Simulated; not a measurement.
# Timings for C5H3BrO2S: HF and r²SCAN

C5H3BrO2S (SMILES O=COc1ccc(Br)s1) has 12 atoms, and is taken here as neutral and with spin multiplicity 1. A run at the r²SCAN-D4/def2-SVP level (163 basis functions) needed 2.8 s, on 4 threads of an Arm Neoverse V1. Every run below took under ten seconds.

Neighbour distances include: C–Br 1.87 Å, C–S 1.74 Å, C–O 1.19 to 1.37 Å, C–C 1.36 to 1.41 Å. Single points, computed with an electronic-structure code. Each one ran with 4 threads of an Arm Neoverse V1.
- r²SCAN-D4 (def2-SVP, 163 functions; no search from other starts): 2.8 s; energy −3314.20460 hartree
- HF (STO-3G, 65 functions): 0.42 s; energy −3274.26067 hartree

No cost ratio is given, since the runs differ in settings.

The r²SCAN-D4/def2-SVP run was launched with `dft run input.yaml --threads 4 --pin off --max-ram 7830MiB --events-out events.jsonl --progress --plain --runs-dir runs`.

Each time is the wall time of a single run on a host shared with other jobs, which makes it rough. The times of the program are those of a development build of December 2026. Unless noted, its times include a search for a lower state from other starts. Results belong to these settings; their convergence is not shown here.
